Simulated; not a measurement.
# BSiH3: results and run times by method

BSiH3 has 5 atoms, and is taken here with a charge of +1 and with spin multiplicity 4, which need not be its ground state. A run at the CCSDT(Q)/cc-pVTZ level (106 basis functions) needed 36 s, on one NVIDIA H100 GPU and 2 threads of an AMD EPYC 7R13 (Zen 3). Every run below took under a minute.

Neighbour distances: B–Si 1.88 Å, Si–H 1.48 to 1.49 Å, B–H 1.19 Å. Single points, computed with an electronic-structure code. Settings: cc-pVTZ (106 functions); unrestricted.

| Method | Energy (hartree) | Correlation energy (hartree) | Wall time | Hardware | Notes |
| --- | --- | --- | --- | --- | --- |
| PBE | −315.39690 | – | 4.9 s | 1 × NVIDIA H100 + 2 threads, AMD EPYC 7R13 (Zen 3) |  |
| r²SCAN | −315.55111 | – | 3.1 s | 1 × NVIDIA H100 + 2 threads, AMD EPYC 7R13 (Zen 3) |  |
| HF | −314.86001 | – | 1.4 s | 1 thread, AMD EPYC 7R13 (Zen 3) |  |
| B3LYP | −315.61401 | – | 3.7 s | 1 × NVIDIA H100 + 2 threads, AMD EPYC 7R13 (Zen 3) |  |
| PBE0 | −315.42742 | – | 4.7 s | 1 × NVIDIA H100 + 2 threads, AMD EPYC 7R13 (Zen 3) |  |
| ωB97M-V | −315.53395 | – | 8.0 s | 1 × NVIDIA H100 + 2 threads, AMD EPYC 7R13 (Zen 3) |  |
| B2PLYP | −315.43040 | – | 5.5 s | 1 × NVIDIA H100 + 2 threads, AMD EPYC 7R13 (Zen 3) | 6 frozen orbitals |
| RPA@PBE | −315.20699 | −0.38029 | 7.5 s | 1 × NVIDIA H100 + 2 threads, AMD EPYC 7R13 (Zen 3) | 6 frozen orbitals |
| CCSD(T) | −315.06052 | −0.20050 | 16 s | 1 × NVIDIA H100 + 2 threads, AMD EPYC 7R13 (Zen 3) | 6 frozen orbitals |
| CCSDT(Q) | −315.06286 | −0.20284 | 36 s | 1 × NVIDIA H100 + 2 threads, AMD EPYC 7R13 (Zen 3) | 6 frozen orbitals |

No ratio to PBE is drawn for the higher levels, because of searches for a lower state. CCSDT(Q) lies 2.34 millihartree below CCSD(T). The T1 diagnostic reaches 0.049, so coupled cluster is less dependable here than usual. A busy host probably lengthened several of these runs.

The CCSDT(Q) run was launched with `dft run in.yaml --threads 2 --pin off --events-out ev --progress --plain --max-ram 16896MiB --backend cuda --devices 0, --max-vram 18GiB`.

Times are wall-clock times, each measured once on a shared host, where other jobs can slow it. Other jobs may have used the GPU too. The times of the program are those of a development build of December 2026. Unless noted, its times include a search for a lower state from other starts. The results hold for the settings shown, and need not be converged.
